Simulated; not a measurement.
# InPH6O3 at 11 levels of theory: results, times and hardware

InPH6O3 (SMILES [OH][In-]([OH])([OH])[PH3+]) has 11 atoms, and is taken here as neutral and with spin multiplicity 1. A run at the CCSD(T)/def2-TZVPP level (269 basis functions) finished in 7.2 min, on 8 threads of an AMD EPYC. Every run below took under ten minutes.

Neighbour distances: In–P 2.77 Å, In–O 2.00 Å, P–H 1.41 Å, O–H 0.96 Å. Single points, computed with an electronic-structure code. Settings: core potential. Hardware for each run: 8 threads of an AMD EPYC.

| Method | Basis | Energy (hartree) | Correlation energy (hartree) | HOMO–LUMO gap (eV) | Dipole (D) | Wall time | Notes |
| --- | --- | --- | --- | --- | --- | --- | --- |
| LDA | def2-TZVPP (269 functions) | −757.70168 | – | 4.33 | – | 3.4 s |  |
| BLYP-D4 | def2-TZVPP (269 functions) | −760.86420 | – | 4.32 | – | 3.7 s |  |
| B97M-V | def2-TZVPP (269 functions) | −760.77382 | – | 4.97 | – | 11 s |  |
| r²SCAN-D4 | def2-TZVPP (269 functions) | −760.87009 | – | 5.08 | 3.36 | 7.0 s | also forces |
| HSE06-D4 | def2-TZVPP (269 functions) | −760.54435 | – | 6.22 | – | 8.0 s |  |
| PBE0-D4 | def2-TZVPP (269 functions) | −760.56352 | – | 6.99 | – | 5.5 s |  |
| ωB97X-V | def2-TZVPP (269 functions) | −760.78189 | – | 11.48 | – | 14 s |  |
| PBE-QIDH | def2-TZVPP (269 functions) | −760.24212 | – | – | – | 12 s | 12 frozen orbitals |
| MP2 | def2-SVPD (173 functions) | −758.65841 | −0.85818 | – | – | 16 s | 12 frozen orbitals; also forces |
| RPA@PBE | def2-TZVPP (269 functions) | −759.94765 | −1.84179 | – | – | 25 s | 12 frozen orbitals |
| CCSD(T) | def2-TZVPP (269 functions) | −759.45037 | −1.25878 | – | – | 7.2 min | 12 frozen orbitals |

On like hardware and at like settings, PBE0-D4/def2-TZVPP took about 1.6 times as long as LDA/def2-TZVPP, PBE-QIDH/def2-TZVPP about 3.6 times and CCSD(T)/def2-TZVPP about 130 times. No ratio to LDA/def2-TZVPP is drawn for r²SCAN-D4/def2-TZVPP, MP2/def2-SVPD or RPA@PBE/def2-TZVPP, because of different settings or possibly different loads on the hosts.

The CCSD(T)/def2-TZVPP run was launched with `dft run in.yaml --threads 8 --pin off --events-out ev --progress --plain --max-ram 20889MiB`.

Each time is the wall time of a single run on a host shared with other jobs, which makes it rough. The times of the program are those of a development build of December 2026. Unless noted, its times include a search for a lower state from other starts. The results hold for the settings shown, and need not be converged.
